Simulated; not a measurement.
C5H6N2OSi: results and run times by method

C5H6N2OSi (SMILES O=Cc1ccnc([SiH3])n1) has 15 atoms, and is taken here as neutral and with spin multiplicity 1. A run at the CCSD(T)/def2-SVP level (160 basis functions) needed 90 s, on 2 threads of an Intel Xeon at 2.7 GHz. Every run below took under five minutes.

Neighbour distances include: Si–C 1.90 Å, C–O 1.20 Å, C–N 1.33 to 1.34 Å, C–C 1.39 to 1.50 Å. Single points, run with an electronic-structure code. Hardware for each run: 2 threads of an Intel Xeon at 2.7 GHz.

Method   Basis                       Energy (hartree)  Correlation energy (hartree)  Wall time  Notes
MP2      def2-TZVPP (374 functions)  −667.16893        −1.50948                      35 s       13 frozen orbitals
CCSD(T)  def2-SVP (160 functions)    −666.46013        −1.33148                      90 s       13 frozen orbitals

No ratio is drawn from the two times, since the runs differ in settings.

Another geometry was used too. Neighbour distances include: Si–C 1.90 Å, C–O 1.20 Å, C–N 1.32 to 1.33 Å, C–C 1.39 to 1.49 Å. Single point, run with an electronic-structure code. Settings: def2-SVP (160 functions); no search from other starts. r²SCAN-D4 took 3.3 s on 2 threads of an Intel Xeon at 2.7 GHz. Result: energy −667.71923 hartree, HOMO–LUMO gap 2.76 eV.

The CCSD(T)/def2-SVP run was launched with:
    dft run input.yaml --threads 2 --pin off --max-ram 5220MiB --events-out events.jsonl --progress --plain --runs-dir runs

Each time is the wall time of a single run on a host shared with other jobs, which makes it rough. The program was a development build of December 2026, and later builds may differ in speed. Unless noted, its times include a search for a lower state from other starts. Results belong to these settings; their convergence is not shown here.
